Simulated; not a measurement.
How long does r²SCAN take for Rb3O5I?

The system is a periodic cell of composition Rb3O5I. A run at the r²SCAN level (36 atoms, 3×3×3 k mesh) took 7.1 min, on 1 thread of an Intel Xeon at 2.5 GHz (Skylake/Cascade Lake). Every run below took under ten minutes.

Cell: 36 atoms, space group Pnna, edges of 8.700, 9.213 and 9.313 Å, angles of 90°, 20.74 Å³ per atom. Single points with forces and stress, computed with an electronic-structure code. Settings: no spin polarisation.

Method  Basis        k mesh  Gap (eV)  Pressure (GPa)  Largest force (eV/Å)  Wall time  Hardware                                                Notes
PBE     PAW, 420 eV  2×2×2   1.38      0.0             0.187                 6.0 s      4 threads, AMD EPYC 9R45 (Zen 5)
r²SCAN  PAW, 500 eV  3×3×3   1.87      −3.0            0.625                 7.1 min    1 thread, Intel Xeon at 2.5 GHz (Skylake/Cascade Lake)  also populations, fields on a grid and field gradients

No ratio is drawn from the two times, since the runs differ in hardware and settings.

The r²SCAN run was launched with:
    dft run input.yaml --threads 1 --pin off --max-ram 3072MiB --backend cpu --events-out ev --progress --plain --runs-dir out

Times are wall-clock times, each measured once on a shared host, where other jobs can slow it. The program was a development build of December 2026, and later builds may differ in speed. Gaps are read on the k mesh, which can miss the band edges. Results belong to these settings; their convergence is not shown here.
